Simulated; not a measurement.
# What HF and r²SCAN cost for Li2GeH2S

Li2GeH2S has 6 atoms, and is taken here as neutral and with spin multiplicity 1. A run at the r²SCAN-D4/def2-SVP level (78 basis functions) finished in 1.9 s, on 1 thread of an Arm Neoverse V2. Every run below took under ten seconds.

Neighbour distances: Ge–S 2.06 Å, Li–S 2.37 Å, Li–Li 2.49 Å, Li–H 1.48 to 1.75 Å. Single points, run with an electronic-structure code. Each one ran with 1 thread of an Arm Neoverse V2.
- r²SCAN-D4 (def2-SVP, 78 functions; no search from other starts): 1.9 s; energy −2491.03826 hartree
- HF (STO-3G, 39 functions): 0.20 s; energy −2460.78760 hartree

No cost ratio is given, since the runs differ in settings.

The r²SCAN-D4/def2-SVP run was launched with `dft run input.yaml --threads 1 --pin off --max-ram 2610MiB --events-out events.jsonl --progress --plain --runs-dir runs`.

Each time is the wall time of a single run on a host shared with other jobs, which makes it rough. The times of the program are those of a development build of December 2026. Unless noted, its times include a search for a lower state from other starts. The results hold for the settings shown, and need not be converged.
